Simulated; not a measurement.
# C2H5FGa: results and run times by method

C2H5FGa has 9 atoms, and is taken here as neutral and with spin multiplicity 2. A run at the r²SCAN-D4/def2-SVP level (99 basis functions) took 4.2 s, on 2 threads of an Arm Neoverse V1. Every run below took under ten seconds.

Neighbour distances include: Ga–F 1.74 Å, Ga–C 2.15 Å, C–C 1.30 Å, Ga–H 1.54 to 1.58 Å. Single points, computed with an electronic-structure code. Settings: unrestricted. Each one ran with 2 threads of an Arm Neoverse V1.
- r²SCAN-D4 (def2-SVP, 99 functions; no search from other starts): 4.2 s; energy −2103.34989 hartree
- HF (STO-3G, 38 functions): 1.4 s; energy −2076.67554 hartree

No cost ratio is given, since the runs differ in settings. ⟨S²⟩ of the unrestricted determinant reaches 0.96, against 0.75 for a pure spin state.

The r²SCAN-D4/def2-SVP run was launched with `dft run input.yaml --threads 2 --pin off --max-ram 4350MiB --events-out events.jsonl --progress --plain --runs-dir runs`.

Times are wall-clock times, each measured once on a host shared with other jobs, which makes it rough. The times of the program are those of a development build of December 2026. Unless noted, its times include a search for a lower state from other starts. The results hold for the settings shown, and need not be converged.
